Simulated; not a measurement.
# CHP2: results and run times by method

CHP2 has 4 atoms, and is taken here with a charge of +1 and with spin multiplicity 5, which need not be its ground state. A run at the CCSDT(Q)/cc-pVDZ level (55 basis functions) needed 1.9 min, on 1 thread of an Arm Neoverse V1. Every run below took under five minutes.

Neighbour distances: P–P 2.12 Å, C–P 1.64 Å, C–H 1.08 Å. Single points, computed with an electronic-structure code. Settings: cc-pVDZ (55 functions); unrestricted. Hardware for each run: 1 thread of an Arm Neoverse V1.

| Method | Energy (hartree) | Correlation energy (hartree) | Wall time | Notes |
| --- | --- | --- | --- | --- |
| PBE | −720.52152 | – | 11 s |  |
| r²SCAN | −720.81433 | – | 26 s |  |
| HF | −719.49765 | – | 3.1 s |  |
| B3LYP | −720.91949 | – | 9.0 s |  |
| PBE0 | −720.58222 | – | 8.5 s |  |
| ωB97M-V | −720.82870 | – | 33 s |  |
| B2PLYP | −720.58245 | – | 12 s | 11 frozen orbitals |
| RPA@PBE | −719.95050 | −0.49259 | 19 s | 11 frozen orbitals |
| CCSD(T) | −719.80655 | −0.31286 | 28 s | 11 frozen orbitals |
| CCSDT(Q) | −719.81113 | −0.31744 | 1.9 min | 11 frozen orbitals |

No ratio to PBE is drawn for the higher levels, because of searches for a lower state. Some correlated runs don't start from the lowest Hartree–Fock determinant. ⟨S²⟩ of the unrestricted determinant reaches 6.39, against 6.00 for a pure spin state. CCSDT(Q) lies 4.58 millihartree below CCSD(T). The T1 diagnostic reaches 0.052, so coupled cluster is less dependable here than usual.

The CCSDT(Q) run was launched with `dft run in.yaml --threads 1 --pin off --events-out ev --progress --plain --max-ram 2393MiB`.

Each time is the wall time of a single run on a shared host, where other jobs can slow it. The times of the program are those of a development build of December 2026. Unless noted, its times include a search for a lower state from other starts. Results belong to these settings; their convergence is not shown here.
